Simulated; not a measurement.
# How long does G₀W₀@PBE take for Mg2SeO?

The system is a crystal of composition Mg2SeO. A run at the G₀W₀@PBE level (4 atoms, 4×4×4 k mesh) took 8.9 min, on 2 threads of an Arm Neoverse V2. Every run below took under ten minutes.

Cell: 4 atoms, space group P4/mmm, edges of 4.071, 4.071 and 3.759 Å, angles of 90°, 15.58 Å³ per atom. Single points, run with an electronic-structure code. Settings: no spin polarisation.
- PBE (plane waves to 420 eV with PAW; 6×6×8 mesh; also forces, stress and bands on a path): 4.9 s on 2 threads of an Arm Neoverse V2; gap 2.44 eV, pressure 2.4 GPa
- r²SCAN (plane waves to 500 eV with PAW; 6×6×6 mesh; also forces and stress): 7.5 s on 2 threads of an Arm Neoverse V2; gap 3.27 eV, pressure 0.0 GPa
- HSE06 (plane waves to 420 eV with PAW; 4×4×4 mesh; also forces and stress): 14 s on 4 threads of an Arm Neoverse V1; gap 3.71 eV, pressure −0.1 GPa
- G₀W₀@HSE06 (plane waves to 420 eV with PAW; 4×4×4 mesh; 234 empty bands; screening to 140 eV; contour deformation): 3.4 min on 2 threads of an Arm Neoverse V2; gap 4.49 eV
- G₀W₀@LDA (plane waves to 420 eV with PAW; 4×4×4 mesh; 234 empty bands; screening to 140 eV; contour deformation): 2.1 min on 2 threads of an Arm Neoverse V2; gap 3.82 eV
- G₀W₀@PBE (plane waves to 420 eV with PAW; 4×4×4 mesh; 430 empty bands; screening to 210 eV; contour deformation): 8.9 min on 2 threads of an Arm Neoverse V2; gap 3.91 eV

No ratio to PBE is drawn for the higher levels, since the runs differ in hardware or settings. The 4.49 eV of G₀W₀@HSE06 is a quasiparticle gap; its starting point has 3.71 eV.

The G₀W₀@PBE run was launched with `dft run input.yaml --threads 2 --pin off --max-ram 3686MiB --backend cpu --events-out ev --progress --plain --runs-dir out`.

Each time is the wall time of a single run on a shared host, where other jobs can slow it. The times of the program are those of a development build of December 2026. Gaps are read on the k mesh, which can miss the band edges. Results belong to these settings; their convergence is not shown here.
